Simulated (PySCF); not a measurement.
C5H11FN at 2 levels of theory: results, times and hardware

C5H11FN (SMILES C=C(F)CC[NH2+]C) has 18 atoms, and is taken here with a charge of +1 and with spin multiplicity 1. A TDDFT calculation at the PBE0/def2-SVPD level (231 basis functions) needed 56 s in PySCF, on 1 thread of an Intel Xeon at 2.7 GHz.

Neighbour distances include: C–F 1.37 Å, C–N 1.47 to 1.49 Å, C–C 1.31 to 1.53 Å, N–H 1.03 Å. TDDFT calculations with polarisability, computed with PySCF 2.14.0 (with in-house routines). Settings: def2-SVPD (231 functions); density fitting. Hardware for each run: 1 thread of an Intel Xeon at 2.7 GHz.

Method  Lowest singlet excitation (eV)  HOMO–LUMO gap (eV)  Wall time  Notes
BLYP    5.53                            5.36                43 s       6 singlets; continuum solvent, cyclohexane
PBE0    6.38                            7.23                56 s       6 singlets and 2 triplets; also fields on a grid

No cost ratio is given, since the runs differ in settings.

Times are wall-clock times, each measured once on a host shared with other jobs, which makes it rough. Results belong to these settings; their convergence is not shown here.
